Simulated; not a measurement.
# What PBE and r²SCAN cost for BaLaCl5

The system is a crystal of composition BaLaCl5. A run at the r²SCAN level (14 atoms, 4×6×3 k mesh) needed 2.5 min, on 1 thread of an Arm Neoverse V2.

Cell: 14 atoms, space group P2_1/m, edges of 7.779, 4.575 and 13.064 Å, angles of 90°, 92.9° and 90°, 33.17 Å³ per atom. Single points with forces, stress, populations and field gradients, computed with an electronic-structure code. Settings: a 4×6×3 k mesh; no spin polarisation. Hardware for each run: 1 thread of an Arm Neoverse V2.
- PBE (plane waves to 420 eV with PAW; also fields on a grid): 80 s; gap 3.45 eV, pressure −0.2 GPa, largest force 0.116 eV/Å
- r²SCAN (plane waves to 500 eV with PAW): 2.5 min; gap 3.96 eV, pressure −0.6 GPa, largest force 0.101 eV/Å

No ratio is drawn from the two times, since the runs differ in settings.

The r²SCAN run was launched with `dft run input.yaml --threads 1 --pin off --max-ram 2560MiB --backend cpu --events-out ev --progress --plain --runs-dir out`.

Each time is the wall time of a single run on a shared host, where other jobs can slow it. The program was a development build of December 2026, and later builds may differ in speed. Gaps are read on the k mesh, which can miss the band edges. The results hold for the settings shown, and need not be converged.
